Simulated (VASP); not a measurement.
# AmF2: results and run times by method

The system is a crystal of composition AmF2. A run at the HSE06 level (3 atoms, 6×6×6 k mesh) took 2.5 h in VASP, with 4 MPI ranks on an AMD EPYC 9R14 (Zen 4).

Cell: 3 atoms, space group Fm-3m, edges of 4.252 Å, angles of 60°, 18.12 Å³ per atom. Single points with populations, computed with VASP 6.6.1. Settings: spin-polarised.
- PBE+U (plane waves to 600 eV with PAW (Am, F); 6×6×6 mesh; U = 4 eV on Am): 77 s with 1 MPI rank on an Intel Xeon Platinum 8259CL (Cascade Lake); gap 0.50 eV, pressure −0.9 GPa, net moment 7.00 μB
- revPBE+U (plane waves to 600 eV with PAW (Am, F); 8×8×8 mesh; U = 4 eV on Am): 1.8 min with 1 MPI rank on an AMD EPYC 7R13 (Zen 3); gap 0.76 eV, pressure 1.8 GPa, net moment 7.00 μB
- HSE06 (plane waves to 640 eV with PAW (Am, F); 6×6×6 mesh): 2.5 h with 4 MPI ranks on an AMD EPYC 9R14 (Zen 4); gap 0.30 eV, pressure −2.6 GPa, net moment 7.00 μB

No ratio to PBE+U is drawn for HSE06, since the runs differ in hardware and settings. The time of HSE06 includes a first step with PBE, which took 45 s.

Each step of the HSE06 run was launched with `mpirun -np 4 vasp_std > vasp.out`.

Each time is the wall time of a single run on a shared host, where other jobs can slow it. Gaps are read on the k mesh, which can miss the band edges. Some runs may not have reached the lowest state. Results belong to these settings; their convergence is not shown here.
